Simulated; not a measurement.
# The cost of calculations on C2H3AlGe

C2H3AlGe (SMILES C#[C][AlH][GeH]) has 7 atoms, and is taken here as neutral and with spin multiplicity 1. A run at the r²SCAN-D4/def2-SVP level (93 basis functions) needed 1.4 s, on 2 threads of an Arm Neoverse V2.

Neighbour distances include: Al–Ge 2.47 Å, Al–C 1.96 Å, C–C 1.21 Å, Ge–H 1.63 Å. Single points, computed with an electronic-structure code. Each one ran with 2 threads of an Arm Neoverse V2.
- r²SCAN-D4 (def2-SVP, 93 functions; no search from other starts): 1.4 s; energy −2396.85556 hartree
- HF (STO-3G, 40 functions): 0.14 s; energy −2367.17135 hartree

No ratio is drawn from the two times, since the runs differ in settings.

The r²SCAN-D4/def2-SVP run was launched with `dft run input.yaml --threads 2 --pin off --max-ram 4350MiB --events-out events.jsonl --progress --plain --runs-dir runs`.

Times are wall-clock times, each measured once on a shared host, where other jobs can slow it. The program was a development build of December 2026, and later builds may differ in speed. Unless noted, its times include a search for a lower state from other starts. Results belong to these settings; their convergence is not shown here.
